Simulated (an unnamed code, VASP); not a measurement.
The cost of calculations on SiTeS

The system is a slab of composition SiTeS. A run at the HSE06 level (3 atoms, 6×6×1 k mesh) needed 11 min in VASP, with 1 MPI rank on an Intel Xeon Platinum 8481C (Sapphire Rapids).

Cell: 3 atoms, edges of 3.539, 3.539 and 29.444 Å, angles of 90°, 90° and 120°. Single points with forces and stress, run with VASP 6.6.1. Settings: no spin polarisation.

Method  Basis                    k mesh   Gap (eV)  Largest force (eV/Å)  Wall time  Hardware
PBE     PAW (S, Si, Te), 520 eV  12×12×1  none      0.438                 2.5 min    1 MPI rank, Intel Xeon Platinum 8375C (Ice Lake)
r²SCAN  PAW (S, Si, Te), 520 eV  12×12×1  none      0.033                 12 min     1 MPI rank, Intel Xeon Platinum 8375C (Ice Lake)
HSE06   PAW (S, Si, Te), 400 eV  6×6×1    none      0.252                 11 min     1 MPI rank, Intel Xeon Platinum 8481C (Sapphire Rapids)

On like hardware and at like settings, r²SCAN took about 4.6 times as long as PBE. No ratio to PBE is drawn for HSE06, since the runs differ in hardware and settings. The times of r²SCAN and HSE06 include a first step with PBE, which took 92 s and 49 s.

Another structure of this composition, at the start: 3 atoms, edges of 3.335, 3.335 and 29.865 Å, angles of 90°, 90° and 120°. Relaxation of the atoms and part of the cell, computed with the unnamed code. Settings: plane waves to 500 eV with PAW; a 12×12×1 k mesh; no spin polarisation; r²SCAN. Result: no gap.

Each step of the HSE06 run was launched with:
    mpirun -np 1 vasp_std > vasp.out

Times are wall-clock times, each measured once on a shared host, where other jobs can slow it. The unnamed code was a development build of December 2026. Results belong to these settings; their convergence is not shown here.
